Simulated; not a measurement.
# Cd4Se3S at 3 levels of theory: results, times and hardware

The system is a periodic cell of composition Cd4Se3S. A relaxation of cell and atoms at the r²SCAN level (16 atoms, 4×4×4 k mesh) took 6.8 min, on 8 threads of an Intel Xeon Platinum 8175M (Skylake). Every run below took under ten minutes.

Starting cell: 16 atoms, space group P1, edges of 7.377, 8.140 and 8.518 Å, angles of 105.2°, 90° and 116.9°, 27.25 Å³ per atom. Relaxations of cell and atoms, computed with an electronic-structure code. Settings: a 4×4×4 k mesh; no spin polarisation.

| Method | Basis | Relaxed volume (Å³/atom) | Gap (eV) | Wall time | Hardware | Notes |
| --- | --- | --- | --- | --- | --- | --- |
| PBE | PAW (an earlier set), 420 eV | 28.78 | 0.66 | 2.1 min | 8 threads, Intel Xeon 6975P-C (Granite Rapids) |  |
| PBEsol | PAW (an earlier set), 420 eV | 27.23 | 0.65 | 2.0 min | 8 threads, Intel Xeon 6975P-C (Granite Rapids) |  |
| r²SCAN | PAW (an earlier set), 500 eV | 27.95 | 1.21 | 6.8 min | 8 threads, Intel Xeon Platinum 8175M (Skylake) | also fields on a grid |

No ratio to PBE is drawn for r²SCAN, since the runs differ in hardware and settings.

The r²SCAN run was launched with `dft run input.yaml --threads 8 --pin off --max-ram 22528MiB --backend cpu --events-out ev --progress --plain --runs-dir out`.

Each time is the wall time of a single run on a shared host, where other jobs can slow it. The times of the program are those of a development build of December 2026. Gaps are read on the k mesh, which can miss the band edges. The results hold for the settings shown, and need not be converged.
